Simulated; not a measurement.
# C2H9NSi at 4 levels of theory: results, times and hardware

The system is C2H9NSi in a periodic box. A run at the HSE06-D3(BJ) level (13 atoms, 1×1×1 k mesh) took 11 s, on one NVIDIA H100 GPU and 2 threads of an AMD EPYC 7R13 (Zen 3).

Cell: 13 atoms, edges of 14.949, 15.449 and 15.949 Å, angles of 90°. Single points, computed with an electronic-structure code. Settings: a 1×1×1 k mesh; no spin polarisation. Each one ran with one NVIDIA H100 GPU and 2 threads of an AMD EPYC 7R13 (Zen 3).
- PBE (plane waves to 420 eV with PAW; also forces): 7.0 s; gap 4.39 eV, largest force 0.025 eV/Å
- PBEsol (plane waves to 420 eV with PAW; also forces): 5.3 s; gap 4.39 eV, largest force 0.345 eV/Å
- r²SCAN (plane waves to 500 eV with PAW; also forces): 11 s; gap 5.14 eV, largest force 0.259 eV/Å
- HSE06-D3(BJ) (plane waves to 420 eV with PAW): 11 s; gap 5.51 eV

No ratio to PBE is drawn for r²SCAN or HSE06-D3(BJ), since the runs differ in settings. From PBE to HSE06-D3(BJ) the gap goes from 4.39 to 5.51 eV.

Each time is the wall time of a single run on a host shared with other jobs, which makes it rough. Other jobs may have used the GPU too. The times of the program are those of a development build of December 2026. Gaps lie between the cell's highest filled and lowest empty level on the k mesh. The results hold for the settings shown, and need not be converged.
